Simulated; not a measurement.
# How long does PBE-QIDH take for Be4Te4?

Be4Te4 has 8 atoms, and is taken here with a charge of −1 and with spin multiplicity 2. A run at the PBE-QIDH/def2-TZVPD level (324 basis functions) took 40 s, on 4 threads of an Arm Neoverse V2, building on an earlier run. Every run below took under a minute.

Neighbour distances: Be–Te 2.41 Å. Single points, computed with an electronic-structure code. Settings: def2-TZVPD (324 functions); unrestricted; no search from other starts; core potential. Each one ran with 4 threads of an Arm Neoverse V2.
- PBE-D4 (started from an earlier run): 14 s; energy −1131.37930 hartree
- PBE0-D4: 30 s; energy −1131.47741 hartree
- PBE-QIDH (16 frozen orbitals; started from an earlier run): 40 s; energy −1130.83015 hartree

No ratio to PBE-D4 is drawn for PBE0-D4 or PBE-QIDH, because of different settings or a start from an earlier run.

The PBE-QIDH run was launched with `dft run in.yaml --threads 4 --pin off --events-out ev --progress --plain --max-ram 8704MiB`.

Each time is the wall time of a single run on a shared host, where other jobs can slow it. The program was a development build of December 2026, and later builds may differ in speed. Results belong to these settings; their convergence is not shown here.
